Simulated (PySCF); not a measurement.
# C6H11S at 2 levels of theory: results, times and hardware

C6H11S (SMILES [S-]CC1CCCC1) has 18 atoms, and is taken here with a charge of −1 and with spin multiplicity 1. A TDDFT calculation at the PBE0/def2-SVPD level (235 basis functions) took 44 s in PySCF, on 1 thread of an Arm Neoverse V2. Every run below took under five minutes.

Neighbour distances: C–S 1.80 Å, C–C 1.52 to 1.54 Å, C–H 1.09 to 1.10 Å. TDDFT calculation with polarisability and fields on a grid, computed with PySCF 2.14.0 (with in-house routines). Settings: def2-SVPD (235 functions); density fitting. PBE0 (6 singlets and 2 triplets) took 44 s on 1 thread of an Arm Neoverse V2. Result: lowest singlet excitation 3.23 eV, HOMO–LUMO gap 3.93 eV.

Another geometry was used too. Neighbour distances: C–S 1.82 Å, C–C 1.53 to 1.55 Å, C–H 1.10 to 1.11 Å. TDDFT calculation with polarisability, run with PySCF 2.14.0 (with in-house routines). Settings: def2-SVPD (235 functions); density fitting; continuum solvent, chloroform. B3LYP (6 singlets) took 63 s on 1 thread of an Arm Neoverse N1. Result: lowest singlet excitation 4.27 eV, HOMO–LUMO gap 5.00 eV.

Each time is the wall time of a single run on a host shared with other jobs, which makes it rough. Results belong to these settings; their convergence is not shown here.
